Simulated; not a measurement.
C5H5ClO3 at 2 levels of theory: results, times and hardware

C5H5ClO3 (SMILES COC1=C(Cl)CC(=O)O1) has 14 atoms, and is taken here as neutral and with spin multiplicity 1. A run at the r²SCAN-D4/def2-SVP level (155 basis functions) needed 2.5 s, on 4 threads of an Arm Neoverse V1.

Neighbour distances: C–Cl 1.71 Å, C–O 1.19 to 1.42 Å, C–C 1.34 to 1.52 Å, C–H 1.09 Å. Single points, computed with an electronic-structure code. Hardware for each run: 4 threads of an Arm Neoverse V1.

Method     Basis                     Energy (hartree)  Wall time  Notes
r²SCAN-D4  def2-SVP (155 functions)  −878.68127        2.5 s      no search from other starts
HF         STO-3G (54 functions)     −866.02320        0.28 s

No ratio is drawn from the two times, since the runs differ in settings.

The r²SCAN-D4/def2-SVP run was launched with:
    dft run input.yaml --threads 4 --pin off --max-ram 7830MiB --events-out events.jsonl --progress --plain --runs-dir runs

Each time is the wall time of a single run on a shared host, where other jobs can slow it. The times of the program are those of a development build of December 2026. Unless noted, its times include a search for a lower state from other starts. Results belong to these settings; their convergence is not shown here.
